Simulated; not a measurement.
# C6H11F: results and run times by method

C6H11F (SMILES CCC(C)=C(C)F) has 18 atoms, and is taken here as neutral and with spin multiplicity 1. A run at the r²SCAN-D4/def2-SVP level (153 basis functions) took 2.5 s, on 4 threads of an Arm Neoverse V1. Every run below took under ten seconds.

Neighbour distances: C–F 1.37 Å, C–C 1.33 to 1.53 Å, C–H 1.08 to 1.09 Å. Single points, computed with an electronic-structure code. Each run used 4 threads of an Arm Neoverse V1.

| Method | Basis | Energy (hartree) | Wall time | Notes |
| --- | --- | --- | --- | --- |
| r²SCAN-D4 | def2-SVP (153 functions) | −334.65049 | 2.5 s | no search from other starts |
| HF | STO-3G (46 functions) | −328.86510 | 0.25 s |  |

No cost ratio is given, since the runs differ in settings.

The r²SCAN-D4/def2-SVP run was launched with `dft run input.yaml --threads 4 --pin off --max-ram 7830MiB --events-out events.jsonl --progress --plain --runs-dir runs`.

Each time is the wall time of a single run on a shared host, where other jobs can slow it. The times of the program are those of a development build of December 2026. Unless noted, its times include a search for a lower state from other starts. The results hold for the settings shown, and need not be converged.
